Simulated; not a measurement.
# Timings for C2H5BF: HF and r²SCAN

C2H5BF has 9 atoms, and is taken here as neutral and with spin multiplicity 2. A run at the r²SCAN-D4/def2-SVP level (81 basis functions) finished in 2.2 s, on 2 threads of an Arm Neoverse V1. Every run below took under ten seconds.

Neighbour distances include: B–F 1.35 Å, C–C 1.44 Å, B–C 1.69 Å, C–H 1.08 Å. Single points, run with an electronic-structure code. Settings: unrestricted. Hardware for each run: 2 threads of an Arm Neoverse V1.
- r²SCAN-D4 (def2-SVP, 81 functions; no search from other starts): 2.2 s; energy −203.63741 hartree
- HF (STO-3G, 25 functions): 0.12 s; energy −200.09497 hartree

No ratio is drawn from the two times, since the runs differ in settings.

The r²SCAN-D4/def2-SVP run was launched with `dft run input.yaml --threads 2 --pin off --max-ram 4350MiB --events-out events.jsonl --progress --plain --runs-dir runs`.

Times are wall-clock times, each measured once on a host shared with other jobs, which makes it rough. The times of the program are those of a development build of December 2026. Unless noted, its times include a search for a lower state from other starts. Results belong to these settings; their convergence is not shown here.
